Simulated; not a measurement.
Timings for CH6FN: PBE, CCSD(T) and more

CH6FN (SMILES CN.F) has 9 atoms, and is taken here as neutral and with spin multiplicity 1. A run at the CCSD(T)/def2-TZVPPD level (216 basis functions) finished in 35 s, on 4 threads of an Arm Neoverse V2.

Neighbour distances: C–N 1.46 Å, F–H 0.97 Å, N–H 1.01 Å, C–H 1.09 Å. No bond of normal length joins HF and CH5N, which come within 1.61 Å. Single points, run with an electronic-structure code. Each one ran with 4 threads of an Arm Neoverse V2.

Method     Basis                        Energy (hartree)  Correlation energy (hartree)  HOMO–LUMO gap (eV)  Wall time  Notes
PBE-D4     def2-TZVPPD (216 functions)  −196.19283        –                             –                   0.95 s
revPBE-D4  def2-TZVPPD (216 functions)  −196.36261        –                             –                   0.95 s
B97M-V     def2-TZVPPD (216 functions)  −196.35989        –                             –                   3.6 s
r²SCAN-D4  def2-TZVPPD (216 functions)  −196.31042        –                             –                   1.9 s
HF         STO-3G (21 functions)        −192.61409        –                             –                   0.05 s
B3LYP-D4   def2-TZVPPD (216 functions)  −196.42788        –                             –                   1.4 s
PBE0-D4    def2-TZVPPD (216 functions)  −196.20341        –                             8.22                1.2 s
ωB97M-V    def2-TZVPPD (216 functions)  −196.32773        –                             –                   3.6 s
B2PLYP     def2-TZVPPD (216 functions)  −196.27514        –                             –                   2.3 s      3 frozen orbitals
MP2        def2-QZVPPD (390 functions)  −196.08335        −0.73576                      –                   8.0 s      3 frozen orbitals
CCSD(T)    def2-TZVPPD (216 functions)  −196.07278        −0.73347                      –                   35 s       3 frozen orbitals

At the same numerical settings on the same kind of machine, ωB97M-V/def2-TZVPPD took about as long as B97M-V/def2-TZVPPD, B2PLYP/def2-TZVPPD about 0.65 times as long and CCSD(T)/def2-TZVPPD about 9.8 times as long. A ratio under one can come from fewer iterations or a quieter host. No ratio to B97M-V/def2-TZVPPD is drawn for MP2/def2-QZVPPD, since the runs differ in settings.

The CCSD(T)/def2-TZVPPD run was launched with:
    dft run in.yaml --threads 4 --pin off --events-out ev --progress --plain --max-ram 9574MiB

Times are wall-clock times, each measured once on a host shared with other jobs, which makes it rough. The times of the program are those of a development build of December 2026. Unless noted, its times include a search for a lower state from other starts. Results belong to these settings; their convergence is not shown here.
